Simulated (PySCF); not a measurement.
AlHBr3: results and run times by method

AlHBr3 (SMILES [Br][Al]([Br])[BrH+]) has 5 atoms, and is taken here with a charge of +1 and with spin multiplicity 1. A run at the B3LYP-D3(BJ)/def2-TZVP level (187 basis functions) needed 14 s in PySCF, on 1 thread of an Arm Neoverse N1. Every run below took under a minute.

Neighbour distances: Al–Br 2.18 to 2.49 Å, Br–H 1.44 Å. Single points, computed with PySCF 2.14.0 (with in-house routines). Settings: def2-TZVP (187 functions); density fitting. Each run used 1 thread of an Arm Neoverse N1.

Method         Energy (hartree)  HOMO–LUMO gap (eV)  Wall time
BLYP-D3(BJ)    −7965.46079       4.59                27 s
PBE-D3(BJ)     −7964.07736       4.69                27 s
r²SCAN-D3(BJ)  −7965.30105       5.36                37 s
HF             −7959.64593       13.05               7.6 s
B3LYP-D3(BJ)   −7965.48191       6.27                14 s
HSE06          −7964.32158       6.01                34 s
PBE0-D3(BJ)    −7964.36787       6.80                13 s

At the same numerical settings on the same kind of machine, PBE0-D3(BJ) took about 0.50 times as long as PBE-D3(BJ). A ratio under one can come from fewer iterations or a quieter host. No ratio to PBE-D3(BJ) is drawn for r²SCAN-D3(BJ), since the runs differ in settings.

Each time is the wall time of a single run on a host shared with other jobs, which makes it rough. The results hold for the settings shown, and need not be converged.
